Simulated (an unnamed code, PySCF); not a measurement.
# What r²SCAN cost for C4H11NSi

C4H11NSi (SMILES CN([SiH3])C1CC1) has 17 atoms, and is taken here as neutral and with spin multiplicity 1.

Neighbour distances include: Si–N 1.72 Å, C–N 1.43 to 1.45 Å, C–C 1.49 to 1.50 Å, Si–H 1.46 to 1.47 Å. Single points, computed with the unnamed code. Each one ran with 4 threads of an Arm Neoverse V1.

| Method | Basis | Energy (hartree) | Wall time | Notes |
| --- | --- | --- | --- | --- |
| r²SCAN-D4 | def2-SVP (143 functions) | −502.85060 | 1.8 s | no search from other starts |
| HF | STO-3G (45 functions) | −495.34799 | 0.18 s |  |

No ratio is drawn from the two times, since the runs differ in settings.

Neighbour distances include: Si–N 1.72 Å, C–N 1.43 to 1.45 Å, C–C 1.49 to 1.50 Å, Si–H 1.46 to 1.47 Å. NMR calculation, computed with PySCF 2.14.0 (with in-house routines). Settings: 6-311G** (182 functions); density fitting. PBE0 result: mean C shielding 165.9 ppm, mean H shielding 29.65 ppm, HOMO–LUMO gap 7.12 eV.

The r²SCAN-D4/def2-SVP run was launched with `dft run input.yaml --threads 4 --pin off --max-ram 7830MiB --events-out events.jsonl --progress --plain --runs-dir runs`.

Each time is the wall time of a single run on a host shared with other jobs, which makes it rough. The unnamed code was a development build of December 2026, and later builds may differ in speed. Unless noted, its times include a search for a lower state from other starts. The results hold for the settings shown, and need not be converged.
